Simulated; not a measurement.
# What PBE and r²SCAN cost for YAu

The system is a crystal of composition YAu. A run at the r²SCAN level (8 atoms, 6×6×6 k mesh) needed 59 s, on 1 thread of an Intel Xeon Platinum 8259CL (Cascade Lake). Every run below took under five minutes.

Starting cell: 8 atoms, space group P2_13, edges of 5.843 Å, angles of 90°, 24.94 Å³ per atom. Relaxation of cell and atoms, computed with an electronic-structure code. Settings: plane waves to 420 eV with PAW; a 6×6×6 k mesh; no spin polarisation. PBE took 3.1 min on 1 thread of an Intel Xeon Platinum 8259CL (Cascade Lake). Result: relaxed volume 25.35 Å³/atom, no gap.

Another cell: 8 atoms, space group P2_13, edges of 5.875 Å, angles of 90°, 25.35 Å³ per atom. Single point with forces and stress, run with an electronic-structure code. Settings: plane waves to 500 eV with PAW; a 6×6×6 k mesh; no spin polarisation. r²SCAN took 59 s on 1 thread of an Intel Xeon Platinum 8259CL (Cascade Lake). Result: no gap, pressure −1.3 GPa, largest force 0.068 eV/Å.

The r²SCAN run was launched with `dft run input.yaml --threads 1 --pin off --max-ram 2560MiB --backend cpu --events-out ev --progress --plain --runs-dir out`.

Each time is the wall time of a single run on a host shared with other jobs, which makes it rough. The times of the program are those of a development build of December 2026. Results belong to these settings; their convergence is not shown here.
